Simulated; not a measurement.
# Timings for C2H7AlClN: LDA, CCSD(T) and more

C2H7AlClN has 12 atoms, and is taken here as neutral and with spin multiplicity 1. A run at the CCSD(T)/def2-TZVPP level (275 basis functions) finished in 5.3 min, on 4 threads of an Arm Neoverse N1. Every run below took under ten minutes.

Neighbour distances include: Al–Cl 2.76 Å, C–Cl 1.83 Å, Al–N 1.77 Å, Al–C 1.95 to 1.96 Å. Single points, run with an electronic-structure code. Hardware for each run: 4 threads of an Arm Neoverse N1.

| Method | Basis | Energy (hartree) | Correlation energy (hartree) | HOMO–LUMO gap (eV) | Dipole (D) | Wall time | Notes |
| --- | --- | --- | --- | --- | --- | --- | --- |
| LDA | def2-TZVPP (275 functions) | −834.18173 | – | 4.81 | – | 2.3 s |  |
| BLYP-D4 | def2-TZVPP (275 functions) | −837.89127 | – | 4.79 | – | 3.7 s |  |
| B97M-V | def2-TZVPP (275 functions) | −837.75466 | – | 5.37 | – | 16 s |  |
| r²SCAN-D4 | def2-TZVPP (275 functions) | −837.80394 | – | 5.45 | 1.78 | 8.5 s | also forces |
| HSE06-D4 | def2-TZVPP (275 functions) | −837.49428 | – | 6.31 | – | 6.5 s |  |
| PBE0-D4 | def2-TZVPP (275 functions) | −837.51650 | – | 7.08 | – | 6.5 s |  |
| r²SCAN0-D4 | def2-TZVPP (275 functions) | −837.78238 | – | 7.50 | – | 10 s |  |
| B2PLYP | def2-TZVPP (275 functions) | −837.57251 | – | – | – | 11 s | 13 frozen orbitals |
| MP2 | def2-QZVPP (521 functions) | −836.73324 | −0.90035 | – | – | 43 s | 13 frozen orbitals |
| RPA@PBE | def2-TZVPP (275 functions) | −837.15047 | −1.39706 | – | – | 12 s | 13 frozen orbitals |
| CCSD(T) | def2-TZVPP (275 functions) | −836.73172 | −0.92556 | – | – | 5.3 min | 13 frozen orbitals |

On like hardware and at like settings, B2PLYP/def2-TZVPP took about 4.5 times as long as LDA/def2-TZVPP, RPA@PBE/def2-TZVPP about 5.2 times and CCSD(T)/def2-TZVPP about 140 times. No ratio to LDA/def2-TZVPP is drawn for r²SCAN-D4/def2-TZVPP or MP2/def2-QZVPP, since the runs differ in settings.

The CCSD(T)/def2-TZVPP run was launched with `dft run in.yaml --threads 4 --pin off --events-out ev --progress --plain --max-ram 10444MiB`.

Each time is the wall time of a single run on a host shared with other jobs, which makes it rough. The program was a development build of December 2026, and later builds may differ in speed. Unless noted, its times include a search for a lower state from other starts. Results belong to these settings; their convergence is not shown here.
